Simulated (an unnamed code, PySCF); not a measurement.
The cost of calculations on C2HF5O3S

C2HF5O3S has 12 atoms, and is taken here as neutral and with spin multiplicity 1. An NMR calculation at the PBE0/pcSseg-1 level (199 basis functions) finished in PySCF.

Neighbour distances include: S–O 1.44 to 1.61 Å, C–S 1.88 Å, C–F 1.32 to 1.33 Å, C–C 1.55 Å. Single points, run with the unnamed code. Settings: def2-TZVPPD.

Method     Energy (hartree)  Dipole (D)  Wall time  Hardware                                            Notes
LDA        −1193.50364       2.65        3.7 s      8 threads, AMD EPYC 7R43 (Zen 3)                    also forces
PBE-D4     −1199.32172       2.61        4.6 s      8 threads, AMD EPYC 7R43 (Zen 3)                    also forces
B97M-V     −1199.90047       2.67        15 s       8 threads, AMD EPYC 7R43 (Zen 3)                    also forces
r²SCAN-D4  −1199.88996       2.68        8.0 s      8 threads, AMD EPYC 7R43 (Zen 3)                    also forces
B3LYP-D4   −1200.26428       2.71        12 s       8 threads, AMD EPYC 7R43 (Zen 3)                    also forces
PBE0-D4    −1199.32778       2.72        11 s       8 threads, AMD EPYC 7R43 (Zen 3)                    also forces
ωB97M-V    −1200.04156       2.75        22 s       8 threads, AMD EPYC 7R43 (Zen 3)                    also forces
B2PLYP     −1199.65880       –           17 s       8 threads, AMD EPYC 7R43 (Zen 3)
MP2        −1198.41376       –           15 s       8 threads, AMD EPYC 7R43 (Zen 3)
CCSD(T)    −1198.50598       –           39 s       1 × NVIDIA H100 + 4 threads, AMD EPYC 7R13 (Zen 3)

With matching settings and hardware, r²SCAN-D4 took about 1.7 times as long as PBE-D4, and ωB97M-V about 4.7 times. No ratio to PBE-D4 is drawn for B2PLYP, MP2 or CCSD(T), since the runs differ in hardware or settings.

Another geometry was used too. Neighbour distances include: S–O 1.41 to 1.58 Å, C–S 1.88 Å, C–F 1.33 to 1.34 Å, C–C 1.53 Å. NMR calculations with field gradients, run with PySCF 2.14.0 (with in-house routines). Settings: pcSseg-1 (199 functions); density fitting.

Method  Mean C shielding (ppm)  Mean H shielding (ppm)  HOMO–LUMO gap (eV)  Notes
PBE     53.1                    26.51                   6.98
PBE0    62.4                    26.38                   9.67                also fields on a grid

The MP2/def2-TZVPPD run was launched with:
    dft run input.yaml --threads 8 --pin off --max-ram 18432MiB --backend cpu --events-out ev --progress --plain --runs-dir out

Each time is the wall time of a single run on a shared host, where other jobs can slow it. Other jobs may have used the GPU too. The times of the unnamed code are those of a development build of December 2026. Unless noted, its times include a search for a lower state from other starts. Results belong to these settings; their convergence is not shown here.
